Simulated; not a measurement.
# Al2H4S2F2 at 2 levels of theory: results, times and hardware

Al2H4S2F2 (SMILES [F][AlH-]1[SH+][AlH-]([F])[SH+]1) has 10 atoms, and is taken here as neutral and with spin multiplicity 3, which need not be its ground state. A run at the revPBE0/aug-cc-pVTZ level (384 basis functions) took 72 s, on 4 threads of an AMD EPYC 7B13 (Zen 3). Every run below took under five minutes.

Neighbour distances: Al–S 2.38 to 2.39 Å, Al–F 1.65 Å, S–H 1.34 Å, Al–H 1.51 Å. Single point, computed with an electronic-structure code. Settings: def2-SVP (120 functions); unrestricted; no search from other starts. r²SCAN-D4 took 7.5 s on 2 threads of an Arm Neoverse V2. Result: energy −1482.62274 hartree.

Another geometry was used too. Neighbour distances: Al–S 2.24 to 2.55 Å, Al–F 1.69 to 1.73 Å, S–H 1.17 to 1.51 Å, Al–H 1.46 to 1.59 Å. The geometry need not be a minimum. Single point, computed with an electronic-structure code. Settings: aug-cc-pVTZ (384 functions); restricted open-shell; scalar-relativistic. revPBE0 took 72 s on 4 threads of an AMD EPYC 7B13 (Zen 3). Result: energy −1486.04240 hartree.

The revPBE0/aug-cc-pVTZ run was launched with `dft run in.yaml --threads 4 --pin off --events-out ev --progress --plain --max-ram 10444MiB`.

Times are wall-clock times, each measured once on a host shared with other jobs, which makes it rough. The times of the program are those of a development build of December 2026. Unless noted, its times include a search for a lower state from other starts. The results hold for the settings shown, and need not be converged.
